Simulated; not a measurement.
# SiH3Te: results and run times by method

SiH3Te has 5 atoms, and is taken here with a charge of −1 and with spin multiplicity 1. A run at the CCSD(T)/def2-TZVPPD level (158 basis functions) took 26 s, on 2 threads of an Arm Neoverse V2. Every run below took under a minute.

Neighbour distances: Si–Te 2.42 Å, Te–H 1.93 to 1.98 Å, Si–H 1.55 Å. Single points, run with an electronic-structure code. Settings: def2-TZVPPD (158 functions); core potential. Each one ran with 2 threads of an Arm Neoverse V2.

| Method | Energy (hartree) | Correlation energy (hartree) | HOMO–LUMO gap (eV) | Wall time | Notes |
| --- | --- | --- | --- | --- | --- |
| PBE-D4 | −559.12433 | – | – | 1.7 s |  |
| r²SCAN-D4 | −559.34735 | – | – | 3.8 s |  |
| B3LYP-D4 | −559.39804 | – | – | 2.2 s |  |
| PBE0-D4 | −559.16067 | – | 2.31 | 1.9 s |  |
| ωB97M-V | −559.20395 | – | – | 7.5 s |  |
| CCSD(T) | −558.23746 | −0.64880 | – | 26 s | 9 frozen orbitals |

At the same numerical settings on the same kind of machine, r²SCAN-D4 took about 2.2 times as long as PBE-D4, ωB97M-V about 4.4 times and CCSD(T) about 15 times.

The CCSD(T) run was launched with `dft run in.yaml --threads 2 --pin off --events-out ev --progress --plain --max-ram 4352MiB`.

Times are wall-clock times, each measured once on a shared host, where other jobs can slow it. The program was a development build of December 2026, and later builds may differ in speed. Unless noted, its times include a search for a lower state from other starts. Results belong to these settings; their convergence is not shown here.
